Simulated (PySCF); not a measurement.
Timings for TaBr4: PBE, CCSD(T) and more

TaBr4 has 5 atoms, and is taken here as neutral and with spin multiplicity 2. A run at the CCSD(T)/def2-SVP level (160 basis functions) took 17 min in PySCF, on 4 threads of an Arm Neoverse V2.

Neighbour distances: Ta–Br 2.42 Å. Single points, run with PySCF 2.14.0. Settings: unrestricted; density fitting; core potential. Each run used 4 threads of an Arm Neoverse V2.

Method     Basis                       Energy (hartree)  Correlation energy (hartree)  Wall time  Notes
PBE-D4     def2-TZVPP (248 functions)  −10352.38665      –                             32 s
SVWN5      def2-TZVPP (248 functions)  −10339.62081      –                             22 s
r²SCAN-D4  def2-TZVPP (248 functions)  −10353.87044      –                             82 s
B3LYP-D4   def2-TZVPP (248 functions)  −10354.03118      –                             65 s
ωB97M-V    def2-TZVPP (248 functions)  −10353.22877      –                             1.7 min
ωB97X-V    def2-TZVPP (248 functions)  −10352.90860      –                             1.7 min
PBE-QIDH   def2-TZVPP (248 functions)  −10351.18965      –                             6.9 min    57 frozen orbitals
MP2        def2-TZVPP (248 functions)  −10347.30565      −0.98066                      3.8 min    57 frozen orbitals
CCSD(T)    def2-SVP (160 functions)    −10345.80619      −0.76970                      17 min     57 frozen orbitals

With matching settings and hardware, ωB97M-V/def2-TZVPP took about 3.2 times as long as PBE-D4/def2-TZVPP, PBE-QIDH/def2-TZVPP about 13 times and MP2/def2-TZVPP about 7.2 times. No ratio to PBE-D4/def2-TZVPP is drawn for CCSD(T)/def2-SVP, since the runs differ in settings.

The CCSD(T)/def2-SVP run was launched with:
    python input.py

Each time is the wall time of a single run on a host shared with other jobs, which makes it rough. The results hold for the settings shown, and need not be converged.
